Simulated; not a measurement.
# BSi2H5O: results and run times by method

BSi2H5O (SMILES [BH3-][SiH+][SiH]=O) has 9 atoms, and is taken here as neutral and with spin multiplicity 1. A run at the r²SCAN-D4/def2-SVP level (89 basis functions) needed 1.6 s, on 2 threads of an Arm Neoverse V1.

Neighbour distances include: Si–Si 2.31 Å, Si–O 1.51 Å, B–Si 1.95 Å, Si–H 1.47 to 1.50 Å. Single points, computed with an electronic-structure code. Each run used 2 threads of an Arm Neoverse V1.
- r²SCAN-D4 (def2-SVP, 89 functions; no search from other starts): 1.6 s; energy −681.60077 hartree
- HF (STO-3G, 33 functions): 0.14 s; energy −672.18428 hartree

No cost ratio is given, since the runs differ in settings.

The r²SCAN-D4/def2-SVP run was launched with `dft run input.yaml --threads 2 --pin off --max-ram 4350MiB --events-out events.jsonl --progress --plain --runs-dir runs`.

Each time is the wall time of a single run on a host shared with other jobs, which makes it rough. The program was a development build of December 2026, and later builds may differ in speed. Unless noted, its times include a search for a lower state from other starts. Results belong to these settings; their convergence is not shown here.
